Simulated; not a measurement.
# How long does r²SCAN take for K26AgBr27?

The system is a supercell of composition K26AgBr27. A run at the r²SCAN level (54 atoms, 2×2×2 k mesh) needed 1.9 min, on 4 threads of an Arm Neoverse V1. Every run below took under five minutes.

Starting cell: 54 atoms, edges of 14.001 Å, angles of 60°, 35.94 Å³ per atom. Relaxation of the atoms, computed with an electronic-structure code. Further output: populations and field gradients. Settings: plane waves to 420 eV with PAW; a 2×2×2 k mesh; no spin polarisation. PBE took 2.0 min on 4 threads of an Arm Neoverse V1. Result: gap 3.42 eV.

Cell: 54 atoms, edges of 14.001 Å, angles of 60°, 35.94 Å³ per atom. Its atoms' positions may differ from those above. Single point with forces, stress, populations and field gradients, computed with an electronic-structure code. Settings: plane waves to 500 eV with PAW; a 2×2×2 k mesh; no spin polarisation. r²SCAN took 1.9 min on 4 threads of an Arm Neoverse V1. Result: gap 4.01 eV, pressure −0.2 GPa, largest force 0.014 eV/Å.

The r²SCAN run was launched with `dft run input.yaml --threads 4 --pin off --max-ram 8192MiB --backend cpu --events-out ev --progress --plain --runs-dir out`.

Each time is the wall time of a single run on a host shared with other jobs, which makes it rough. The times of the program are those of a development build of December 2026. Gaps lie between the cell's highest filled and lowest empty level on the k mesh. The results hold for the settings shown, and need not be converged.
